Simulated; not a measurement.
# The cost of calculations on GaPNH5

GaPNH5 (SMILES N[PH][GaH2]) has 8 atoms, and is taken here as neutral and with spin multiplicity 1. A run at the r²SCAN-D4/def2-SVP level (89 basis functions) needed 1.6 s, on 2 threads of an Arm Neoverse V1. Every run below took under ten seconds.

Neighbour distances include: Ga–P 2.36 Å, P–N 1.74 Å, Ga–H 1.61 Å, P–H 1.41 Å. Single points, computed with an electronic-structure code. Each one ran with 2 threads of an Arm Neoverse V1.

| Method | Basis | Energy (hartree) | Wall time | Notes |
| --- | --- | --- | --- | --- |
| r²SCAN-D4 | def2-SVP (89 functions) | −2323.47401 | 1.6 s | no search from other starts |
| HF | STO-3G (37 functions) | −2294.39404 | 0.52 s |  |

No ratio is drawn from the two times, since the runs differ in settings.

The r²SCAN-D4/def2-SVP run was launched with `dft run input.yaml --threads 2 --pin off --max-ram 4350MiB --events-out events.jsonl --progress --plain --runs-dir runs`.

Times are wall-clock times, each measured once on a shared host, where other jobs can slow it. The program was a development build of December 2026, and later builds may differ in speed. Unless noted, its times include a search for a lower state from other starts. Results belong to these settings; their convergence is not shown here.
